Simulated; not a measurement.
# C2H7LiN2 at 2 levels of theory: results, times and hardware

C2H7LiN2 has 12 atoms, and is taken here as neutral and with spin multiplicity 1. A run at the r²SCAN-D4/def2-SVP level (100 basis functions) finished in 4.5 s, on 2 threads of an AMD EPYC (Zen 3). Every run below took under ten seconds.

Neighbour distances include: N–N 1.34 Å, C–N 1.26 Å, C–C 1.48 Å, Li–N 2.03 Å. Single points, run with an electronic-structure code. Hardware for each run: 2 threads of an AMD EPYC (Zen 3).

| Method | Basis | Energy (hartree) | Wall time | Notes |
| --- | --- | --- | --- | --- |
| r²SCAN-D4 | def2-SVP (100 functions) | −197.10557 | 4.5 s | no search from other starts |
| HF | STO-3G (32 functions) | −193.62985 | 0.93 s |  |

No ratio is drawn from the two times, since the runs differ in settings.

The r²SCAN-D4/def2-SVP run was launched with `dft run input.yaml --threads 2 --pin off --max-ram 4350MiB --events-out events.jsonl --progress --plain --runs-dir runs`.

Times are wall-clock times, each measured once on a host shared with other jobs, which makes it rough. The program was a development build of December 2026, and later builds may differ in speed. Unless noted, its times include a search for a lower state from other starts. Results belong to these settings; their convergence is not shown here.
